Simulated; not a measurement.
C7H8: results and run times by method

C7H8 (SMILES C=C1C=CC=CC1) has 15 atoms, and is taken here as neutral and with spin multiplicity 3, which need not be its ground state. A run at the RPA@HF/cc-pVTZ-DK level (322 basis functions) needed 7.0 s, on one NVIDIA H100 GPU and 2 threads of an AMD EPYC 7R13 (Zen 3). Every run below took under a minute.

Neighbour distances: C–C 1.33 to 1.51 Å, C–H 1.08 to 1.10 Å. Single point, run with an electronic-structure code. Settings: cc-pVTZ-DK (322 functions); unrestricted. RPA@HF (7 frozen orbitals) took 7.0 s on one NVIDIA H100 GPU and 2 threads of an AMD EPYC 7R13 (Zen 3). Result: energy −271.09889 hartree, correlation energy −1.28387 hartree.

⟨S²⟩ of the unrestricted determinant reaches 2.28, against 2.00 for a pure spin state.

Another geometry was used too. Neighbour distances: C–C 1.67 to 1.89 Å. No bond of normal length joins its 9 pieces, which come within 1.35 Å. The geometry need not be a minimum. Single point, computed with an electronic-structure code. Settings: STO-3G (43 functions); unrestricted. CCSD(T) (7 frozen orbitals) took 32 s on 2 threads of an AMD EPYC 7R13 (Zen 3). Result: energy −266.28487 hartree, correlation energy −0.58391 hartree.

⟨S²⟩ of the unrestricted determinant reaches 3.93, against 2.00 for a pure spin state. The T1 diagnostic reaches 0.060, so coupled cluster is less dependable here than usual.

The RPA@HF/cc-pVTZ-DK run was launched with:
    dft run in.yaml --threads 2 --pin off --events-out ev --progress --plain --max-ram 32768MiB --backend cuda --devices 0, --max-vram 18GiB

Times are wall-clock times, each measured once on a shared host, where other jobs can slow it. Other jobs may have used the GPU too. The program was a development build of December 2026, and later builds may differ in speed. Unless noted, its times include a search for a lower state from other starts. The results hold for the settings shown, and need not be converged.
